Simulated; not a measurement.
# How long does full CI take for AlH5O?

AlH5O has 7 atoms, and is taken here with a charge of +1 and with spin multiplicity 2. A run at the full CI/STO-3G level (19 basis functions) needed 30 s, on 1 thread of an Arm Neoverse V2.

Neighbour distances: Al–O 1.89 Å, Al–H 1.57 Å, O–H 0.96 Å. Single points, computed with an electronic-structure code. Settings: STO-3G (19 functions); unrestricted. Hardware for each run: 1 thread of an Arm Neoverse V2.

| Method | Energy (hartree) | Correlation energy (hartree) | Wall time | Notes |
| --- | --- | --- | --- | --- |
| PBE | −316.13659 | – | 2.5 s |  |
| SVWN5 | −314.69362 | – | 1.3 s |  |
| r²SCAN | −316.31902 | – | 5.7 s |  |
| HF | −315.47887 | – | 0.20 s |  |
| B3LYP | −316.38179 | – | 2.4 s |  |
| HSE06 | −316.17302 | – | 2.9 s |  |
| PBE0 | −316.18201 | – | 2.1 s |  |
| B2PLYP | −316.12427 | – | 3.6 s | 6 frozen orbitals |
| MP2 | −315.55123 | −0.07235 | 0.22 s | 6 frozen orbitals |
| CCSD(T) | −315.58555 | −0.10667 | 0.34 s | 6 frozen orbitals |
| CCSDT | −315.58614 | −0.10726 | 0.89 s | 6 frozen orbitals |
| CCSDT(Q) | −315.58612 | −0.10724 | 1.1 s | 6 frozen orbitals |
| CCSDTQ | −315.58611 | −0.10724 | 34 s | 6 frozen orbitals |
| full CI | −315.58610 | – | 30 s | 6 frozen orbitals |

No ratio to PBE is drawn for the higher levels, because of different settings or searches for a lower state. CCSDTQ lies 0.56 millihartree below CCSD(T). The T1 diagnostic reaches 0.048, so coupled cluster is less dependable here than usual.

The full CI run was launched with `dft run run.yaml --threads 1 --pin off --max-ram 2610MiB --events-out events.jsonl --progress --plain --runs-dir runs`.

Times are wall-clock times, each measured once on a shared host, where other jobs can slow it. The program was a development build of December 2026, and later builds may differ in speed. Unless noted, its times include a search for a lower state from other starts. The results hold for the settings shown, and need not be converged.
